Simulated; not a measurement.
# How long does PBE0 take for C6H15FSn?

C6H15FSn has 23 atoms, and is taken here with a charge of +1 and with spin multiplicity 2. A run at the PBE0-D4/def2-TZVP level (357 basis functions) finished in 52 s, on 4 threads of an Arm Neoverse V2. Every run below took under five minutes.

Neighbour distances: Sn–F 1.97 Å, Sn–C 2.15 Å, C–C 1.52 Å, C–H 1.10 Å. Single points, computed with an electronic-structure code. Settings: def2-TZVP (357 functions); unrestricted; no search from other starts; core potential. Each run used 4 threads of an Arm Neoverse V2.

| Method | Energy (hartree) | Wall time | Notes |
| --- | --- | --- | --- |
| PBE-D4 | −551.23379 | 12 s | started from an earlier run |
| PBE0-D4 | −551.27382 | 52 s |  |
| r²SCANh-D4 | −551.51887 | 69 s | started from an earlier run |

No ratio to PBE-D4 is drawn for PBE0-D4 or r²SCANh-D4, because of different settings or a start from an earlier run.

The PBE0-D4 run was launched with `dft run in.yaml --threads 4 --pin off --events-out ev --progress --plain --max-ram 8704MiB`.

Each time is the wall time of a single run on a shared host, where other jobs can slow it. The times of the program are those of a development build of December 2026. The results hold for the settings shown, and need not be converged.
